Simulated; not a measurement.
# How long does B3LYP5 take for SiSbNH6S?

SiSbNH6S (SMILES [NH2][SbH][SiH2]S) has 10 atoms, and is taken here as neutral and with spin multiplicity 3, which need not be its ground state. A run at the B3LYP5/def2-SVPD level (151 basis functions) needed 12 s, on 4 threads of an Arm Neoverse V2.

Neighbour distances include: Si–Sb 2.59 Å, Sb–N 2.04 Å, Si–S 2.15 Å, Sb–H 1.71 Å. Single points, run with an electronic-structure code. Settings: unrestricted; core potential. Each run used 4 threads of an Arm Neoverse V2.
- PBE-D4 (def2-SVP, 106 functions): 6.5 s; energy −985.51819 hartree
- B3LYP5 (def2-SVPD, 151 functions): 12 s; energy −985.79149 hartree

No cost ratio is given, since the runs differ in settings.

The B3LYP5/def2-SVPD run was launched with `dft run in.yaml --threads 4 --pin off --events-out ev --progress --plain --max-ram 10444MiB`.

Times are wall-clock times, each measured once on a host shared with other jobs, which makes it rough. The program was a development build of December 2026, and later builds may differ in speed. Unless noted, its times include a search for a lower state from other starts. The results hold for the settings shown, and need not be converged.
